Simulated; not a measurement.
# What PBE and PBE0 cost for C8H22N2Si

C8H22N2Si has 33 atoms, and is taken here with a charge of +1 and with spin multiplicity 2. A run at the PBE0-D4/def2-SVP level (268 basis functions) finished in 33 s, on 4 threads of an Arm Neoverse V1. Every run below took under a minute.

Neighbour distances include: Si–N 1.76 Å, Si–C 1.89 Å, C–N 1.45 to 1.46 Å, C–C 1.54 Å. Single points, computed with an electronic-structure code. Settings: def2-SVP (268 functions); unrestricted; no search from other starts. Each run used 4 threads of an Arm Neoverse V1.
- PBE-D4 (started from an earlier run): 13 s; energy −715.77781 hartree
- revPBE-D4 (started from an earlier run): 14 s; energy −716.38133 hartree
- PBE0-D4: 33 s; energy −715.86870 hartree

No ratio to PBE-D4 is drawn for PBE0-D4, since the runs differ in settings.

The PBE0-D4 run was launched with `dft run in.yaml --threads 4 --pin off --events-out ev --progress --plain --max-ram 6963MiB`.

Times are wall-clock times, each measured once on a host shared with other jobs, which makes it rough. The program was a development build of December 2026, and later builds may differ in speed. The results hold for the settings shown, and need not be converged.
